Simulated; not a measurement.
# CH5Al2Cl at 2 levels of theory: results, times and hardware

CH5Al2Cl has 9 atoms, and is taken here as neutral and with spin multiplicity 3, which need not be its ground state. A run at the PBE0/def2-TZVPD level (214 basis functions) needed 14 s, on 1 thread of an Intel Xeon 6975P-C (Granite Rapids).

Neighbour distances include: Al–Cl 2.18 to 2.68 Å, Al–Al 2.95 Å, Al–C 1.91 to 1.99 Å, Al–H 1.58 to 1.59 Å. Single point, run with an electronic-structure code. Settings: def2-TZVPD (214 functions); unrestricted. PBE0 took 14 s on 1 thread of an Intel Xeon 6975P-C (Granite Rapids). Result: energy −985.68551 hartree.

Another geometry was used too. Neighbour distances include: Al–Cl 2.12 to 2.32 Å, Al–Al 2.80 Å, Al–C 1.96 to 2.07 Å, Al–H 1.54 to 1.56 Å. Single point, computed with an electronic-structure code. Settings: def2-SVP (93 functions); unrestricted; no search from other starts. r²SCAN-D4 took 3.6 s on 1 thread of an Intel Xeon 6975P-C (Granite Rapids). Result: energy −985.64641 hartree.

The PBE0/def2-TZVPD run was launched with `dft run input.yaml --threads 1 --pin off --max-ram 2610MiB --events-out events.jsonl --progress --plain --runs-dir runs`.

Times are wall-clock times, each measured once on a host shared with other jobs, which makes it rough. The times of the program are those of a development build of December 2026. Unless noted, its times include a search for a lower state from other starts. Results belong to these settings; their convergence is not shown here.
